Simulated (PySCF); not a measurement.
# C7H10O: results and run times by method

C7H10O (SMILES OCC12CC3C(C1)C32) has 18 atoms, and is taken here as neutral and with spin multiplicity 1. A TDDFT calculation at the PBE0/def2-SVPD level (243 basis functions) needed 65 s in PySCF, on 1 thread of an Arm Neoverse V1.

Neighbour distances: C–O 1.41 Å, C–C 1.50 to 1.56 Å, O–H 0.96 Å, C–H 1.07 to 1.10 Å. TDDFT calculations with polarisability, run with PySCF 2.14.0 (with in-house routines). Settings: def2-SVPD (243 functions); density fitting.

| Method | Lowest singlet excitation (eV) | HOMO–LUMO gap (eV) | Wall time | Hardware | Notes |
| --- | --- | --- | --- | --- | --- |
| OPBE | 5.86 | 5.83 | 75 s | 1 thread, Arm Neoverse N1 | 6 singlets and 5 triplets; Tamm–Dancoff |
| PBE0 | 6.72 | 7.77 | 65 s | 1 thread, Arm Neoverse V1 | 6 singlets and 2 triplets |

No cost ratio is given, since the runs differ in hardware and settings.

Each time is the wall time of a single run on a host shared with other jobs, which makes it rough. The results hold for the settings shown, and need not be converged.
